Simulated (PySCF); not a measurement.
# LaH2OF3 at 2 levels of theory: results, times and hardware

LaH2OF3 has 7 atoms, and is taken here as neutral and with spin multiplicity 1. A run at the TPSSh level (99 basis functions) finished in 12 s in PySCF, on 2 threads of an Arm Neoverse V1, building on an earlier run.

Neighbour distances: La–F 2.14 Å, La–O 2.60 Å, O–H 0.97 Å. Single points with forces, run with PySCF 2.14.0. Settings: La lcecp-1-SVP with ECP46, F def2-SVP, O def2-SVP, H def2-SVP (99 functions); density fitting; started from an earlier run. Each run used 2 threads of an Arm Neoverse V1.

| Method | Energy (hartree) | HOMO–LUMO gap (eV) | Dipole (D) | Wall time |
| --- | --- | --- | --- | --- |
| r²SCAN | −407.37611 | 6.34 | 6.92 | 14 s |
| TPSSh | −407.50903 | 6.56 | 6.92 | 12 s |

No cost ratio is given, because of a start from an earlier run.

The TPSSh run was launched with `OMP_NUM_THREADS=2 python run.py`.

Times are wall-clock times, each measured once on a shared host, where other jobs can slow it. Results belong to these settings; their convergence is not shown here.
